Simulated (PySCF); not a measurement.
# C5H6BNS at 2 levels of theory: results, times and hardware

C5H6BNS (SMILES Cc1cc(S)cbn1) has 14 atoms, and is taken here as neutral and with spin multiplicity 1. An NMR calculation at the PBE0/pcSseg-1 level (173 basis functions) took 19 s in PySCF, on 1 thread of an Arm Neoverse V2.

Neighbour distances include: C–S 1.77 Å, C–N 1.33 Å, C–C 1.39 to 1.50 Å, B–N 1.32 Å. NMR calculations, run with PySCF 2.14.0 (with in-house routines). Settings: pcSseg-1 (173 functions); density fitting. Each one ran with 1 thread of an Arm Neoverse V2.
- CAM-B3LYP (continuum solvent, acetone): 28 s; mean C shielding 65.8 ppm, mean H shielding 27.77 ppm, HOMO–LUMO gap 7.20 eV
- PBE0: 19 s; mean C shielding 71.4 ppm, mean H shielding 28.00 ppm, HOMO–LUMO gap 4.72 eV

No cost ratio is given, since the runs differ in settings.

Times are wall-clock times, each measured once on a shared host, where other jobs can slow it. The results hold for the settings shown, and need not be converged.
